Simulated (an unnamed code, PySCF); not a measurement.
# The cost of calculations on C3H5BF2S

C3H5BF2S (SMILES C=C(SC)B(F)F) has 12 atoms, and is taken here as neutral and with spin multiplicity 1. An NMR calculation at the B3LYP/pcSseg-1 level (151 basis functions) finished in 14 s in PySCF, on 1 thread of an Arm Neoverse V1.

Neighbour distances include: C–S 1.75 to 1.80 Å, B–F 1.32 Å, C–C 1.35 Å, B–C 1.56 Å. NMR calculations, computed with PySCF 2.14.0 (with in-house routines). Settings: pcSseg-1 (151 functions); density fitting. Each one ran with 1 thread of an Arm Neoverse V1.
- BP86: 21 s; mean C shielding 83.6 ppm, mean H shielding 27.68 ppm, HOMO–LUMO gap 3.28 eV
- KT3: 21 s; mean C shielding 93.1 ppm, mean H shielding 27.79 ppm, HOMO–LUMO gap 3.38 eV
- B3LYP: 14 s; mean C shielding 80.8 ppm, mean H shielding 27.80 ppm, HOMO–LUMO gap 4.81 eV
- B97-2: 14 s; mean C shielding 88.0 ppm, mean H shielding 27.74 ppm, HOMO–LUMO gap 4.96 eV
- CAM-B3LYP: 19 s; mean C shielding 82.2 ppm, mean H shielding 27.72 ppm, HOMO–LUMO gap 7.58 eV

At the same numerical settings on the same kind of machine, B3LYP took about 0.66 times as long as BP86. A ratio under one can come from fewer iterations or a quieter host.

Another geometry was used too. Neighbour distances include: C–S 1.77 to 1.82 Å, B–F 1.32 Å, C–C 1.34 Å, B–C 1.55 Å. Single point, computed with the unnamed code. Settings: def2-SVP (127 functions); no search from other starts. r²SCAN-D4 result: energy −739.57978 hartree.

The r²SCAN-D4/def2-SVP run was launched with `dft run input.yaml --threads 2 --pin off --max-ram 4350MiB --events-out events.jsonl --progress --plain --runs-dir runs`.

Times are wall-clock times, each measured once on a shared host, where other jobs can slow it. The unnamed code was a development build of December 2026. Results belong to these settings; their convergence is not shown here.
